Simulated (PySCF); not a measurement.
# What KT3 and PBE0 cost for C12H27OP

C12H27OP (SMILES CCCCCCCCP(=O)(CC)CC) has 41 atoms, and is taken here as neutral and with spin multiplicity 1. An NMR calculation at the PBE0/pcSseg-2 level (889 basis functions) needed 67 s in PySCF, on 4 threads of an Arm Neoverse V1. Every run below took under five minutes.

Neighbour distances: P–O 1.50 Å, C–P 1.83 Å, C–C 1.52 Å, C–H 1.10 to 1.11 Å. NMR calculations, computed with PySCF 2.14.0 (with in-house routines). Settings: pcSseg-2 (889 functions); density fitting. Each one ran with 4 threads of an Arm Neoverse V1.

| Method | Mean C shielding (ppm) | Mean H shielding (ppm) | HOMO–LUMO gap (eV) | Wall time |
| --- | --- | --- | --- | --- |
| KT3 | 154.0 | 30.07 | 5.30 | 34 s |
| PBE0 | 157.9 | 30.01 | 7.47 | 67 s |

No ratio is drawn from the two times, since the runs differ in settings.

Times are wall-clock times, each measured once on a shared host, where other jobs can slow it. The results hold for the settings shown, and need not be converged.
